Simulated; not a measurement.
# Timings for Al2H2Br2F2: HF and r²SCAN

Al2H2Br2F2 has 8 atoms, and is taken here as neutral and with spin multiplicity 1. A run at the r²SCAN-D4/def2-SVP level (138 basis functions) needed 3.9 s, on 2 threads of an Arm Neoverse V1. Every run below took under ten seconds.

Neighbour distances: Al–Br 2.24 to 2.48 Å, Al–Al 2.99 Å, Al–F 1.64 to 1.82 Å, Al–H 1.50 to 1.51 Å. Single points, run with an electronic-structure code. Hardware for each run: 2 threads of an Arm Neoverse V1.

| Method | Basis | Energy (hartree) | HOMO–LUMO gap (eV) | Wall time | Notes |
| --- | --- | --- | --- | --- | --- |
| r²SCAN-D4 | def2-SVP (138 functions) | −5833.30253 | 6.94 | 3.9 s | no search from other starts |
| HF | STO-3G (66 functions) | −5764.94832 | – | 0.48 s |  |

No cost ratio is given, since the runs differ in settings.

The r²SCAN-D4/def2-SVP run was launched with `dft run input.yaml --threads 2 --pin off --max-ram 6090MiB --events-out events.jsonl --progress --plain --runs-dir runs`.

Each time is the wall time of a single run on a shared host, where other jobs can slow it. The program was a development build of December 2026, and later builds may differ in speed. Unless noted, its times include a search for a lower state from other starts. The results hold for the settings shown, and need not be converged.
